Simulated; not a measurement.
# C5H5F3 at 2 levels of theory: results, times and hardware

C5H5F3 has 13 atoms, and is taken here with a charge of −1 and with spin multiplicity 2. A run at the RPA@HF/cc-pVTZ level (310 basis functions) took 25 s, on 4 threads of an Arm Neoverse V1. Every run below took under a minute.

Neighbour distances: C–F 1.37 to 1.38 Å, C–C 1.33 to 1.53 Å, C–H 1.08 to 1.10 Å. Single point, run with an electronic-structure code. Settings: cc-pVTZ (310 functions); unrestricted. RPA@HF (8 frozen orbitals) took 25 s on 4 threads of an Arm Neoverse V1. Result: energy −492.45810 hartree, correlation energy −1.82022 hartree.

Another geometry was used too. Neighbour distances: C–F 1.26 to 1.27 Å, C–C 1.22 to 1.40 Å, C–H 1.00 to 1.01 Å. The geometry need not be a minimum. Single point with forces, computed with an electronic-structure code. Settings: 6-31G* (122 functions); unrestricted; no search from other starts. PBE-QIDH (8 frozen orbitals) took 15 s on 4 threads of an Arm Neoverse V1. Result: energy −492.06555 hartree.

The RPA@HF/cc-pVTZ run was launched with `dft run in.yaml --threads 4 --pin off --events-out ev --progress --plain --max-ram 11315MiB`.

Times are wall-clock times, each measured once on a shared host, where other jobs can slow it. The program was a development build of December 2026, and later builds may differ in speed. Unless noted, its times include a search for a lower state from other starts. The results hold for the settings shown, and need not be converged.
